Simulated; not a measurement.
C10H15Br3Zr at 3 levels of theory: results, times and hardware

C10H15Br3Zr has 29 atoms, and is taken here with a charge of −1 and with spin multiplicity 2. A run at the PBE-QIDH/def2-TZVP level (584 basis functions) took 50 s, on one NVIDIA H100 GPU and 2 threads of an AMD EPYC 7R13 (Zen 3), building on an earlier run.

Neighbour distances: Zr–Br 2.53 Å, Zr–C 2.50 to 2.51 Å, C–C 1.44 to 1.50 Å, C–H 1.11 Å. Single points, computed with an electronic-structure code. Settings: def2-TZVP (584 functions); unrestricted; no search from other starts; density fitting; core potential. Hardware for each run: one NVIDIA H100 GPU and 2 threads of an AMD EPYC 7R13 (Zen 3).

Method    Energy (hartree)  Wall time  Notes
PBE-D4    −8158.45060       29 s       started from an earlier run
PBE0-D4   −8158.75591       47 s
PBE-QIDH  −8157.66990       50 s       37 frozen orbitals; started from an earlier run

No ratio to PBE-D4 is drawn for PBE0-D4 or PBE-QIDH, because of different settings or a start from an earlier run. The highest filled level lies above zero in at least one run, where the extra charge is then held only by the finite basis. A busy host probably lengthened the run of PBE-D4.

The PBE-QIDH run was launched with:
    dft run in.yaml --threads 2 --pin off --events-out ev --progress --plain --max-ram 32768MiB --backend cuda --devices 0, --max-vram 18GiB

Each time is the wall time of a single run on a host shared with other jobs, which makes it rough. Other jobs may have used the GPU too. The program was a development build of December 2026, and later builds may differ in speed. The results hold for the settings shown, and need not be converged.
